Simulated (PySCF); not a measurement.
# The cost of calculations on C5H3N2O2

C5H3N2O2 (SMILES O=C([O-])c1ccnnc1) has 12 atoms, and is taken here with a charge of −1 and with spin multiplicity 1. An NMR calculation at the PBE0/pcSseg-1 level (168 basis functions) took 19 s in PySCF, on 1 thread of an Arm Neoverse V1. Every run below took under a minute.

Neighbour distances include: C–O 1.24 Å, N–N 1.31 Å, C–N 1.32 Å, C–C 1.38 to 1.57 Å. NMR calculations, computed with PySCF 2.14.0 (with in-house routines). Settings: density fitting. Each run used 1 thread of an Arm Neoverse V1.
- BLYP (pcSseg-0, 87 functions; continuum solvent, water; also field gradients and a triplet excitation): 8.1 s; mean C shielding 35.3 ppm, mean H shielding 23.86 ppm, HOMO–LUMO gap 2.32 eV
- KT3 (cc-pVDZ, 141 functions): 26 s; mean C shielding 63.6 ppm, mean H shielding 23.43 ppm, HOMO–LUMO gap 2.11 eV
- PBE0 (pcSseg-1, 168 functions): 19 s; mean C shielding 36.1 ppm, mean H shielding 22.75 ppm, HOMO–LUMO gap 4.53 eV

No ratio to BLYP/pcSseg-0 is drawn for PBE0/pcSseg-1, since the runs differ in settings.

Times are wall-clock times, each measured once on a shared host, where other jobs can slow it. The results hold for the settings shown, and need not be converged.
